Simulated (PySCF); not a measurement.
# Timings for C2H9ClO4Si4: HSE06 and PBE0

C2H9ClO4Si4 (SMILES C=C[SiH]1O[SiH](Cl)O[SiH](O[SiH3])O1) has 20 atoms, and is taken here as neutral and with spin multiplicity 1. An NMR calculation at the PBE0/6-31G* level (192 basis functions) finished in 42 s in PySCF, on 1 thread of an Arm Neoverse V2. Every run below took under a minute.

Neighbour distances include: Si–Cl 1.98 Å, Si–O 1.61 to 1.64 Å, Si–C 1.88 Å, C–C 1.33 Å. NMR calculation, computed with PySCF 2.14.0 (with in-house routines). Settings: 6-31G* (192 functions); density fitting. PBE0 took 42 s on 1 thread of an Arm Neoverse V2. Result: mean C shielding 67.4 ppm, mean H shielding 26.68 ppm, HOMO–LUMO gap 7.71 eV.

Another geometry was used too. Neighbour distances include: Si–Cl 2.01 Å, Si–O 1.64 to 1.67 Å, Si–C 1.89 Å, C–C 1.34 Å. Single point, run with PySCF 2.14.0 (with in-house routines). Settings: 6-31G* (192 functions); density fitting. HSE06 took 48 s on 1 thread of an Arm Neoverse V2. Result: energy −2000.03874 hartree, HOMO–LUMO gap 6.87 eV, dipole 1.12 D.

Times are wall-clock times, each measured once on a host shared with other jobs, which makes it rough. Results belong to these settings; their convergence is not shown here.
